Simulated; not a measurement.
Ga32SiAs31 at 2 levels of theory: results, times and hardware

The system is a supercell of composition Ga32SiAs31. A run at the HSE06 level (64 atoms, 1×1×1 shifted k mesh) took 91 s, on one NVIDIA GB200 GPU and 8 threads of an Arm Neoverse V2. Every run below took under five minutes.

Cell: 64 atoms, edges of 11.320 Å, angles of 90°, 22.67 Å³ per atom. Single points with forces, populations and analysis of states, run with an electronic-structure code. Settings: a 1×1×1 shifted k mesh; spin-polarised; symmetry off. Hardware for each run: one NVIDIA GB200 GPU and 8 threads of an Arm Neoverse V2.

Method  Basis        Gap (eV)  Largest force (eV/Å)  Net moment (μB)  Wall time
r²SCAN  PAW, 500 eV  0.06      0.081                 0.97             8.5 s
HSE06   PAW, 420 eV  –         0.185                 –                91 s

No ratio is drawn from the two times, since the runs differ in settings. At one k point in this cell, the results of HSE06 may be off.

The HSE06 run was launched with:
    dft run in.yaml --threads 8 --pin off --max-ram 118750MiB --runs-dir r --events-out ev --progress --plain --backend cuda --devices 0, --max-vram 170GiB

Times are wall-clock times, each measured once on a shared host, where other jobs can slow it. Other jobs may have used the GPU too. The times of the program are those of a development build of December 2026. With spin, its times can include a search for a lower state. Gaps lie between the cell's highest filled and lowest empty level on the k mesh. Results belong to these settings; their convergence is not shown here.
